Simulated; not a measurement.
# Timings for C4H3F5: r²SCAN, CCSD(T) and more

C4H3F5 (SMILES FC(F)(F)C1CC1(F)F) has 12 atoms, and is taken here as neutral and with spin multiplicity 1. A run at the CCSD(T)/def2-SVP level (141 basis functions) needed 53 s, on 4 threads of an Arm Neoverse V1. Every run below took under a minute.

Neighbour distances: C–F 1.35 to 1.36 Å, C–C 1.49 to 1.54 Å, C–H 1.10 Å. Single points, run with an electronic-structure code. Each run used 4 threads of an Arm Neoverse V1.

| Method | Basis | Energy (hartree) | Correlation energy (hartree) | Wall time | Notes |
| --- | --- | --- | --- | --- | --- |
| MP2 | def2-TZVPP (321 functions) | −652.53606 | −1.87751 | 9.0 s | 9 frozen orbitals |
| CCSD(T) | def2-SVP (141 functions) | −651.38182 | −1.51622 | 53 s | 9 frozen orbitals |

No ratio is drawn from the two times, since the runs differ in settings.

Another geometry was used too. Neighbour distances: C–F 1.34 Å, C–C 1.48 to 1.52 Å, C–H 1.08 Å. Single point, run with an electronic-structure code. Settings: def2-SVP (141 functions); no search from other starts. r²SCAN-D4 took 2.1 s on 4 threads of an Arm Neoverse V1. Result: energy −652.63000 hartree.

The CCSD(T)/def2-SVP run was launched with `dft run input.yaml --threads 4 --pin off --max-ram 7830MiB --events-out events.jsonl --progress --plain --runs-dir runs`.

Times are wall-clock times, each measured once on a host shared with other jobs, which makes it rough. The times of the program are those of a development build of December 2026. Unless noted, its times include a search for a lower state from other starts. The results hold for the settings shown, and need not be converged.
